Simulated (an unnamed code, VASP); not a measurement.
# The cost of calculations on BaIrIn2

The system is a crystal of composition BaIrIn2. A relaxation of cell and atoms at the r²SCAN level (8 atoms, 7×7×4 k mesh) finished in 6.9 min in the unnamed code, on 2 threads of an Arm Neoverse V1.

Starting cell: 8 atoms, space group Cmcm, edges of 6.168, 6.168 and 8.060 Å, angles of 90°, 90° and 137.9°, 25.71 Å³ per atom. Relaxation of cell and atoms, computed with the unnamed code. Settings: plane waves to 500 eV with PAW (an earlier set); a 7×7×4 k mesh; no spin polarisation. r²SCAN took 6.9 min on 2 threads of an Arm Neoverse V1. Result: relaxed volume 26.36 Å³/atom, no gap.

Another cell: 8 atoms, space group Cmcm, edges of 6.369, 6.369 and 8.153 Å, angles of 90°, 90° and 139.6°, 26.77 Å³ per atom. Single point with forces and stress, run with VASP 6.6.1. Settings: plane waves to 500 eV with PAW (Ba_sv, In_d, Ir); a 4×4×2 k mesh; no spin polarisation; PBE. Result: no gap, pressure 1.1 GPa, largest force 0.220 eV/Å.

A busy host probably lengthened the run of PBE.

The r²SCAN run was launched with `dft run input.yaml --threads 2 --pin off --max-ram 5632MiB --backend cpu --events-out ev --progress --plain --runs-dir out`.

Times are wall-clock times, each measured once on a shared host, where other jobs can slow it. The times of the unnamed code are those of a development build of December 2026. Results belong to these settings; their convergence is not shown here.
